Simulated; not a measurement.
# How long does HSE06 take for W3MoSe8?

The system is a crystal of composition W3MoSe8. A run at the HSE06 level (12 atoms, 4×2×4 k mesh) took 3.1 min, on one NVIDIA H100 GPU and 2 threads of an AMD EPYC 7R13 (Zen 3). Every run below took under five minutes.

Cell: 12 atoms, space group Pmm2, edges of 3.301, 13.134 and 5.719 Å, angles of 90°, 20.67 Å³ per atom. Single points with forces, stress and bands on a path, run with an electronic-structure code. Settings: no spin polarisation. Each run used one NVIDIA H100 GPU and 2 threads of an AMD EPYC 7R13 (Zen 3).

| Method | Basis | k mesh | Gap (eV) | Pressure (GPa) | Largest force (eV/Å) | Wall time | Notes |
| --- | --- | --- | --- | --- | --- | --- | --- |
| PBE | PAW, 420 eV | 8×2×4 | 0.99 | 3.2 | 0.276 | 21 s | also fields on a grid |
| r²SCAN | PAW, 500 eV | 8×2×4 | 1.10 | 1.3 | 0.042 | 16 s |  |
| HSE06 | PAW, 420 eV | 4×2×4 | 1.52 | −1.2 | 0.338 | 3.1 min |  |
| PBE0 | PAW, 420 eV | 4×2×4 | 2.18 | −1.3 | 0.327 | 2.5 min |  |

No ratio to PBE is drawn for r²SCAN, HSE06 or PBE0, since the runs differ in settings.

Starting cell: 12 atoms, space group Pmm2, edges of 3.333, 5.773 and 13.587 Å, angles of 90°, 21.78 Å³ per atom. Relaxations of cell and atoms, computed with an electronic-structure code. Further output: fields on a grid. Settings: an 8×6×2 k mesh; no spin polarisation.

| Method | Basis | Relaxed volume (Å³/atom) | Gap (eV) | Wall time | Hardware |
| --- | --- | --- | --- | --- | --- |
| LDA | PAW, 420 eV | 19.52 | 0.83 | 2.3 min | 4 threads, Intel Xeon 6975P-C (Granite Rapids) |
| r²SCAN+rVV10 | PAW, 500 eV | 20.67 | 1.08 | 3.6 min | 4 threads, AMD EPYC 9R45 (Zen 5) |

No ratio is drawn from the two times, since the runs differ in hardware and settings.

The r²SCAN+rVV10 run was launched with `dft run input.yaml --threads 4 --pin off --max-ram 10240MiB --backend cpu --events-out ev --progress --plain --runs-dir out`.

Each time is the wall time of a single run on a shared host, where other jobs can slow it. Other jobs may have used the GPU too. The times of the program are those of a development build of December 2026. Gaps are read on the k mesh, which can miss the band edges. The results hold for the settings shown, and need not be converged.
